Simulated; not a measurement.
# RuSiH2 at 10 levels of theory: results, times and hardware

RuSiH2 has 4 atoms, and is taken here with a charge of +1 and with spin multiplicity 2. A run at the CCSD(T)/def2-SVP level (59 basis functions) took 28 s, on 1 thread of an Arm Neoverse V2.

Neighbour distances: Ru–Si 2.21 Å, Si–H 1.49 Å. Single points, computed with an electronic-structure code. Settings: core potential.

| Method | Basis | Energy (hartree) | Correlation energy (hartree) | Wall time | Hardware | Notes |
| --- | --- | --- | --- | --- | --- | --- |
| PBE | def2-TZVPP (126 functions) | −385.11742 | – | 16 s | 1 × NVIDIA H100 + 2 threads, AMD EPYC 7R13 (Zen 3) | unrestricted |
| r²SCAN | def2-TZVPP (126 functions) | −385.25432 | – | 41 s | 1 × NVIDIA H100 + 2 threads, AMD EPYC 7R13 (Zen 3) | unrestricted |
| HF | def2-TZVPP (126 functions) | −383.93347 | – | 2.4 min | 1 thread, AMD EPYC 7R13 (Zen 3) | unrestricted |
| B3LYP | def2-TZVPP (126 functions) | −385.30028 | – | 16 s | 1 × NVIDIA H100 + 2 threads, AMD EPYC 7R13 (Zen 3) | unrestricted |
| PBE0 | def2-TZVPP (126 functions) | −385.10771 | – | 17 s | 1 × NVIDIA H100 + 2 threads, AMD EPYC 7R13 (Zen 3) | unrestricted |
| ωB97M-V | def2-TZVPP (126 functions) | −385.12478 | – | 48 s | 1 × NVIDIA H100 + 2 threads, AMD EPYC 7R13 (Zen 3) | unrestricted |
| B2PLYP | def2-TZVPP (126 functions) | −384.93570 | – | 17 s | 1 × NVIDIA H100 + 2 threads, AMD EPYC 7R13 (Zen 3) | 9 frozen orbitals; unrestricted |
| RPA@PBE | def2-TZVPP (126 functions) | −384.47557 | −0.60124 | 21 s | 1 × NVIDIA H100 + 2 threads, AMD EPYC 7R13 (Zen 3) | 9 frozen orbitals; unrestricted |
| SC-NEVPT2(9,9) | def2-SVP (59 functions) | −384.04065 | – | 77 s | 1 thread, Arm Neoverse V1 | frozen core; restricted open-shell |

No ratio to PBE/def2-TZVPP is drawn for the higher levels, because of different hardware or settings or searches for a lower state. ⟨S²⟩ of the unrestricted determinant reaches 1.66, against 0.75 for a pure spin state.

Another geometry was used too. Neighbour distances: Ru–Si 2.13 Å, Si–H 1.50 Å. Single points, run with an electronic-structure code. Settings: def2-SVP (59 functions); core potential. Hardware for each run: 1 thread of an Arm Neoverse V2.

| Method | Energy (hartree) | Correlation energy (hartree) | Wall time | Notes |
| --- | --- | --- | --- | --- |
| PBE | −384.98206 | – | 55 s | unrestricted |
| CCSD(T) | −384.07036 | −0.30277 | 28 s | 9 frozen orbitals; restricted open-shell; also forces |

No ratio is drawn from the two times, since the runs differ in settings. ⟨S²⟩ of the unrestricted determinant reaches 1.45, against 0.75 for a pure spin state. The T1 diagnostic reaches 0.068, so coupled cluster is less dependable here than usual.

The CCSD(T)/def2-SVP run was launched with `dft run in.yaml --threads 1 --pin off --events-out ev --progress --plain --max-ram 2393MiB`.

Each time is the wall time of a single run on a host shared with other jobs, which makes it rough. Other jobs may have used the GPU too. The times of the program are those of a development build of December 2026. Unless noted, its times include a search for a lower state from other starts. Results belong to these settings; their convergence is not shown here.
